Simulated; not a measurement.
# What CAM-B3LYP and revPBE0 cost for CH5BGeO

CH5BGeO has 9 atoms, and is taken here with a charge of +1 and with spin multiplicity 2. A run at the revPBE0-D3(BJ)/aug-pcseg-2 level (312 basis functions) needed 12 s, on 2 threads of an Arm Neoverse V1. Every run below took under a minute.

Neighbour distances include: B–Ge 2.06 Å, C–O 1.22 Å, B–C 1.54 Å, Ge–H 1.54 Å. Single points, computed with an electronic-structure code. Hardware for each run: 2 threads of an Arm Neoverse V1.
- CAM-B3LYP-D3(BJ) (def2-mTZVP, 113 functions; restricted open-shell; also forces): 12 s; energy −2217.85708 hartree
- LC-ωPBE (x2c-TZVPPall, 211 functions; unrestricted; also forces): 21 s; energy −2239.35431 hartree
- revPBE0-D3(BJ) (aug-pcseg-2, 312 functions; restricted open-shell; no search from other starts): 12 s; energy −2217.65990 hartree

No ratio to CAM-B3LYP-D3(BJ)/def2-mTZVP is drawn for LC-ωPBE/x2c-TZVPPall or revPBE0-D3(BJ)/aug-pcseg-2, since the runs differ in settings.

The revPBE0-D3(BJ)/aug-pcseg-2 run was launched with `dft run in.yaml --threads 2 --pin off --events-out ev --progress --plain --max-ram 4352MiB`.

Times are wall-clock times, each measured once on a host shared with other jobs, which makes it rough. The program was a development build of December 2026, and later builds may differ in speed. Unless noted, its times include a search for a lower state from other starts. The results hold for the settings shown, and need not be converged.
